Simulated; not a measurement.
# CuPb3N3 at 2 levels of theory: results, times and hardware

The system is a crystal of composition CuPb3N3. A run at the r²SCAN level (7 atoms, 8×8×4 k mesh) needed 19 s, on 1 thread of an Intel Xeon 6975P-C (Granite Rapids). Every run below took under five minutes.

Starting cell: 7 atoms, space group P4/mmm, edges of 3.806, 3.806 and 8.807 Å, angles of 90°, 18.22 Å³ per atom. Relaxation of cell and atoms, computed with an electronic-structure code. Further output: populations. Settings: plane waves to 420 eV with PAW; a 3×3×2 k mesh; spin-polarised. PBE took 63 s on 1 thread of an Intel Xeon 6975P-C (Granite Rapids). Result: relaxed volume 18.44 Å³/atom, no gap.

Another cell: 7 atoms, space group P4/mmm, edges of 3.676, 3.676 and 9.078 Å, angles of 90°, 17.53 Å³ per atom. Single point with forces and stress, computed with an electronic-structure code. Settings: plane waves to 500 eV with PAW; an 8×8×4 k mesh; no spin polarisation. r²SCAN took 19 s on 1 thread of an Intel Xeon 6975P-C (Granite Rapids). Result: no gap, pressure −2.9 GPa, largest force 0.102 eV/Å.

The r²SCAN run was launched with `dft run input.yaml --threads 1 --pin off --max-ram 2560MiB --backend cpu --events-out ev --progress --plain --runs-dir out`.

Each time is the wall time of a single run on a host shared with other jobs, which makes it rough. The program was a development build of December 2026, and later builds may differ in speed. The 3×3×2 mesh is coarse, and a denser one would cost more. Some runs may not have reached the lowest state. Results belong to these settings; their convergence is not shown here.
